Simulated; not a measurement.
# MgSnCl4: results and run times by method

The system is a crystal of composition MgSnCl4. A relaxation of cell and atoms at the r²SCAN+rVV10 level (6 atoms, 6×6×6 k mesh) needed 73 s, on 2 threads of an Arm Neoverse V2. Every run below took under five minutes.

Starting cell: 6 atoms, space group I-4, edges of 5.890 Å, angles of 111.2°, 111.2° and 106°, 26.15 Å³ per atom. Relaxation of cell and atoms, computed with an electronic-structure code. Settings: plane waves to 500 eV with PAW; a 6×6×6 k mesh; no spin polarisation. r²SCAN+rVV10 took 73 s on 2 threads of an Arm Neoverse V2. Result: relaxed volume 26.11 Å³/atom, gap 2.74 eV.

Starting cell: 6 atoms, space group I-4, edges of 6.278 Å, angles of 123.8°, 123.8° and 83.5°, 27.28 Å³ per atom. Relaxation of cell and atoms, computed with an electronic-structure code. Settings: plane waves to 420 eV with PAW; a 6×6×6 k mesh; no spin polarisation. PBEsol took 2.5 min on 2 threads of an Arm Neoverse V2. Result: relaxed volume 26.15 Å³/atom, gap 2.40 eV.

The r²SCAN+rVV10 run was launched with `dft run input.yaml --threads 2 --pin off --max-ram 2211MiB --backend cpu --events-out ev --progress --plain --runs-dir out`.

Each time is the wall time of a single run on a host shared with other jobs, which makes it rough. The program was a development build of December 2026, and later builds may differ in speed. Gaps are read on the k mesh, which can miss the band edges. Results belong to these settings; their convergence is not shown here.
